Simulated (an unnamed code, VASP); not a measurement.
# Timings for Cd3GeTe4: r²SCAN

The system is a crystal of composition Cd3GeTe4. A relaxation of cell and atoms at the r²SCAN+rVV10 level (8 atoms, 4×4×4 k mesh) took 78 min in VASP, with 1 MPI rank on an Intel Xeon.

Starting cell: 8 atoms, space group I-43m, edges of 6.517 Å, angles of 109.5°, 26.64 Å³ per atom. Relaxation of cell and atoms, computed with VASP 6.6.1. Settings: plane waves to 550 eV with PAW (Cd, Ge_d, Te); a 4×4×4 k mesh; no spin polarisation. r²SCAN+rVV10 took 78 min with 1 MPI rank on an Intel Xeon. Result: relaxed volume 27.94 Å³/atom, no gap.

The time of r²SCAN+rVV10 includes a first relaxation with PBE, which took 5.9 min.

Starting cell: 8 atoms, space group I-43m, edges of 6.867 Å, angles of 109.5°, 31.15 Å³ per atom. Relaxation of cell and atoms, computed with the unnamed code. Settings: plane waves to 420 eV with PAW; a 4×4×4 k mesh; no spin polarisation; PBEsol. Result: relaxed volume 26.64 Å³/atom, no gap.

Each step of the r²SCAN+rVV10 run was launched with `mpirun -np 1 vasp_std > vasp.out`.

Times are wall-clock times, each measured once on a shared host, where other jobs can slow it. The unnamed code was a development build of December 2026. The results hold for the settings shown, and need not be converged.
